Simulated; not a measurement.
# How long does RPA@PBE take for SbTe2?

SbTe2 has 3 atoms, and is taken here with a charge of +1 and with spin multiplicity 5, which need not be its ground state. A run at the RPA@PBE/def2-TZVP level (150 basis functions) finished in 3.6 s, on 4 threads of an Intel Xeon Platinum 8488C (Sapphire Rapids), building on an earlier run. Every run below took under ten seconds.

Neighbour distances: Sb–Te 2.76 Å. Single points, computed with an electronic-structure code. Settings: unrestricted; no search from other starts. Each run used 4 threads of an Intel Xeon Platinum 8488C (Sapphire Rapids).

| Method | Basis | Energy (hartree) | Correlation energy (hartree) | Wall time | Notes |
| --- | --- | --- | --- | --- | --- |
| PBE-D4 | def2-TZVP (150 functions) | −776.03605 | – | 1.4 s | core potential; started from an earlier run |
| B97M-V | def2-TZVP (150 functions) | −776.01396 | – | 4.7 s | core potential; started from an earlier run |
| r²SCAN-D4 | def2-TZVP (150 functions) | −776.34663 | – | 2.8 s | core potential; started from an earlier run |
| HF | STO-3G (81 functions) | −19345.50494 | – | 2.6 s |  |
| B3LYP-D4 | def2-TZVP (150 functions) | −776.30268 | – | 2.4 s | core potential; started from an earlier run |
| HSE06-D4 | def2-TZVP (150 functions) | −776.06806 | – | 2.9 s | core potential; started from an earlier run |
| PBE0-D4 | def2-TZVP (150 functions) | −776.07132 | – | 2.9 s | core potential; started from an earlier run |
| MP2 | def2-TZVP (150 functions) | −774.22048 | −1.16203 | 4.9 s | 12 frozen orbitals; core potential; started from an earlier run |
| RPA@PBE | def2-TZVP (150 functions) | −774.52848 | −1.52592 | 3.6 s | 12 frozen orbitals; core potential; started from an earlier run |

No ratio to PBE-D4/def2-TZVP is drawn for the higher levels, because of a start from an earlier run.

The RPA@PBE/def2-TZVP run was launched with `dft run in.yaml --threads 4 --pin off --events-out ev --progress --plain --max-ram 3916MiB`.

Each time is the wall time of a single run on a host shared with other jobs, which makes it rough. The program was a development build of December 2026, and later builds may differ in speed. Results belong to these settings; their convergence is not shown here.
